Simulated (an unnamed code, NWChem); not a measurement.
# C2H5Sn at 4 levels of theory: results, times and hardware

C2H5Sn (SMILES C=[CH][SnH2]) has 8 atoms, and is taken here as neutral and with spin multiplicity 2. A run at the PBE0/def2-SVP level (79 basis functions) needed 1.8 min in NWChem, on 1 thread of an AMD EPYC 7R43 (Zen 3).

Neighbour distances: Sn–C 2.13 Å, C–C 1.33 Å, Sn–H 1.72 Å, C–H 1.09 Å. Single points with forces, run with NWChem 7.3.0. Settings: unrestricted. Each one ran with 1 thread of an AMD EPYC 7R43 (Zen 3).
- HF (def2-SVP, 79 functions; core potential): 65 s; energy −291.86055 hartree, dipole 0.68 D
- B3LYP (STO-3G, 42 functions): 39 s; energy −6043.51679 hartree, dipole 0.89 D
- PBE0 (def2-SVP, 79 functions; core potential): 1.8 min; energy −293.27446 hartree, dipole 0.67 D

No ratio to HF/def2-SVP is drawn for B3LYP/STO-3G or PBE0/def2-SVP, since the runs differ in settings.

Another geometry was used too. Neighbour distances: Sn–C 2.24 Å, C–C 1.32 Å, Sn–H 1.79 Å, C–H 1.08 Å. Single point, computed with the unnamed code. Settings: def2-SVP (79 functions); unrestricted; no search from other starts; core potential; r²SCAN-D4. Result: energy −293.39018 hartree.

The PBE0/def2-SVP run was launched with `python run.py`.

Times are wall-clock times, each measured once on a host shared with other jobs, which makes it rough. The results hold for the settings shown, and need not be converged.
